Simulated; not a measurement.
Timings for C4H10CaO: HF and r²SCAN

C4H10CaO has 16 atoms, and is taken here as neutral and with spin multiplicity 1. A run at the r²SCAN-D4/def2-SVP level (144 basis functions) needed 14 s, on 2 threads of an AMD EPYC (Zen 3).

Neighbour distances include: Ca–O 1.89 Å, Ca–C 2.59 to 3.04 Å, C–O 1.36 Å, C–C 1.54 to 1.55 Å. Single points, run with an electronic-structure code. Each one ran with 2 threads of an AMD EPYC (Zen 3).

Method     Basis                     Energy (hartree)  Wall time  Notes
r²SCAN-D4  def2-SVP (144 functions)  −910.81153        14 s       no search from other starts
HF         STO-3G (48 functions)     −899.10860        2.0 s

No ratio is drawn from the two times, since the runs differ in settings.

The r²SCAN-D4/def2-SVP run was launched with:
    dft run input.yaml --threads 2 --pin off --max-ram 4350MiB --events-out events.jsonl --progress --plain --runs-dir runs

Times are wall-clock times, each measured once on a shared host, where other jobs can slow it. The program was a development build of December 2026, and later builds may differ in speed. Unless noted, its times include a search for a lower state from other starts. The results hold for the settings shown, and need not be converged.
